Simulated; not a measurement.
# How long does r²SCANh take for CH2FGaO?

CH2FGaO has 6 atoms, and is taken here with a charge of −1 and with spin multiplicity 2. A run at the r²SCANh-D3(BJ)/aug-cc-pVTZ level (243 basis functions) took 57 s, on 2 threads of an Arm Neoverse V1.

Neighbour distances include: Ga–F 1.76 Å, Ga–C 2.03 Å, C–O 1.20 Å, Ga–H 1.56 Å. Single points with forces, computed with an electronic-structure code. Hardware for each run: 2 threads of an Arm Neoverse V1.
- BLYP (def2-SVP, 84 functions; unrestricted; scalar-relativistic): 2.2 s; energy −2154.06405 hartree
- r²SCANh-D3(BJ) (aug-cc-pVTZ, 243 functions; restricted open-shell): 57 s; energy −2139.25740 hartree

No cost ratio is given, since the runs differ in settings.

The r²SCANh-D3(BJ)/aug-cc-pVTZ run was launched with `dft run in.yaml --threads 2 --pin off --events-out ev --progress --plain --max-ram 4352MiB`.

Times are wall-clock times, each measured once on a shared host, where other jobs can slow it. The times of the program are those of a development build of December 2026. Unless noted, its times include a search for a lower state from other starts. Results belong to these settings; their convergence is not shown here.
